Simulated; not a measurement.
# What PBE and CCSD(T) cost for CH8GeS

CH8GeS has 11 atoms, and is taken here as neutral and with spin multiplicity 1. A run at the CCSD(T)/def2-TZVPP level (233 basis functions) needed 84 s, on 4 threads of an Arm Neoverse V2. Every run below took under five minutes.

Neighbour distances include: Ge–S 2.67 Å, Ge–C 1.94 Å, Ge–H 1.54 to 1.86 Å, S–H 1.34 Å. No bond of normal length joins CH7GeS and H, which come within 0.94 Å. The geometry comes from a search for a transition state. Single points, run with an electronic-structure code. Each one ran with 4 threads of an Arm Neoverse V2.

| Method | Basis | Energy (hartree) | Correlation energy (hartree) | HOMO–LUMO gap (eV) | Wall time | Notes |
| --- | --- | --- | --- | --- | --- | --- |
| LDA | def2-TZVPP (233 functions) | −2513.08917 | – | – | 0.90 s |  |
| PBE-D4 | def2-TZVPP (233 functions) | −2517.50750 | – | – | 1.4 s |  |
| B97M-V | def2-TZVPP (233 functions) | −2517.56676 | – | – | 7.0 s |  |
| r²SCAN-D4 | def2-TZVPP (233 functions) | −2517.99143 | – | – | 3.0 s |  |
| HF | STO-3G (40 functions) | −2486.78781 | – | – | 0.15 s |  |
| B3LYP-D4 | def2-TZVPP (233 functions) | −2518.13898 | – | – | 1.9 s |  |
| PBE0-D4 | def2-TZVPP (233 functions) | −2517.60189 | – | 5.08 | 2.1 s |  |
| ωB97M-V | def2-TZVPP (233 functions) | −2517.85878 | – | – | 6.5 s |  |
| B2PLYP | def2-TZVPP (233 functions) | −2517.50277 | – | – | 3.7 s | 15 frozen orbitals |
| MP2 | def2-QZVPP (456 functions) | −2516.35708 | −0.96654 | – | 15 s | 15 frozen orbitals |
| RPA@PBE | def2-TZVPP (233 functions) | −2516.42778 | −1.15219 | – | 3.2 s | 15 frozen orbitals |
| CCSD(T) | def2-TZVPP (233 functions) | −2516.08374 | −0.74927 | – | 84 s | 15 frozen orbitals |

With matching settings and hardware, B2PLYP/def2-TZVPP took about 2.6 times as long as PBE-D4/def2-TZVPP, RPA@PBE/def2-TZVPP about 2.2 times and CCSD(T)/def2-TZVPP about 58 times. No ratio to PBE-D4/def2-TZVPP is drawn for MP2/def2-QZVPP, since the runs differ in settings.

The CCSD(T)/def2-TZVPP run was launched with `dft run in.yaml --threads 4 --pin off --events-out ev --progress --plain --max-ram 9574MiB`.

Each time is the wall time of a single run on a host shared with other jobs, which makes it rough. The program was a development build of December 2026, and later builds may differ in speed. Unless noted, its times include a search for a lower state from other starts. Results belong to these settings; their convergence is not shown here.
